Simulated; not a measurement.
# The cost of calculations on CHBInLi

CHBInLi has 5 atoms, and is taken here as neutral and with spin multiplicity 3, which need not be its ground state. A run at the PBE0/def2-TZVPD level (156 basis functions) finished in 29 s, on 2 threads of an Arm Neoverse V1.

Neighbour distances include: In–C 2.13 Å, B–C 1.36 Å, Li–C 1.89 Å, Li–B 2.53 Å. Single point, run with an electronic-structure code. Settings: def2-TZVPD (156 functions); unrestricted; core potential. PBE0 took 29 s on 2 threads of an Arm Neoverse V1. Result: energy −261.00006 hartree.

Another geometry was used too. Neighbour distances include: In–C 2.20 Å, B–C 1.38 Å, Li–C 1.88 Å, Li–B 2.44 Å. Single point, run with an electronic-structure code. Settings: def2-SVP (68 functions); unrestricted; no search from other starts; core potential. r²SCAN-D4 took 3.9 s on 2 threads of an Arm Neoverse V1. Result: energy −261.04219 hartree.

The PBE0/def2-TZVPD run was launched with `dft run input.yaml --threads 2 --pin off --max-ram 4350MiB --events-out events.jsonl --progress --plain --runs-dir runs`.

Times are wall-clock times, each measured once on a shared host, where other jobs can slow it. The program was a development build of December 2026, and later builds may differ in speed. Unless noted, its times include a search for a lower state from other starts. Results belong to these settings; their convergence is not shown here.
